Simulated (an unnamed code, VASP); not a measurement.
# What r²SCAN cost for CsTlCl3

The system is a crystal of composition CsTlCl3. A relaxation of cell and atoms at the r²SCAN+rVV10 level (10 atoms, 4×4×4 k mesh) needed 2.1 h in VASP, with 1 MPI rank on an Intel Xeon.

Starting cell: 10 atoms, space group I4/mcm, edges of 7.715 Å, angles of 120.1°, 120.1° and 89.9°, 32.44 Å³ per atom. Relaxation of cell and atoms, computed with VASP 6.6.1. Settings: plane waves to 550 eV with PAW (Cl, Cs_sv, Tl_d); a 4×4×4 k mesh; no spin polarisation. r²SCAN+rVV10 took 2.1 h with 1 MPI rank on an Intel Xeon. Result: relaxed volume 32.62 Å³/atom, no gap.

The time of r²SCAN+rVV10 includes a first relaxation with PBE, which took 6.6 min.

Starting cell: 10 atoms, space group I4/mcm, edges of 7.906 Å, angles of 120.2°, 120.2° and 89.7°, 34.86 Å³ per atom. Relaxation of cell and atoms, run with the unnamed code. Settings: plane waves to 420 eV with PAW; a 4×4×4 k mesh; no spin polarisation; PBEsol. Result: relaxed volume 32.44 Å³/atom, no gap.

Each step of the r²SCAN+rVV10 run was launched with `mpirun -np 1 vasp_std > vasp.out`.

Each time is the wall time of a single run on a host shared with other jobs, which makes it rough. The unnamed code was a development build of December 2026. The results hold for the settings shown, and need not be converged.
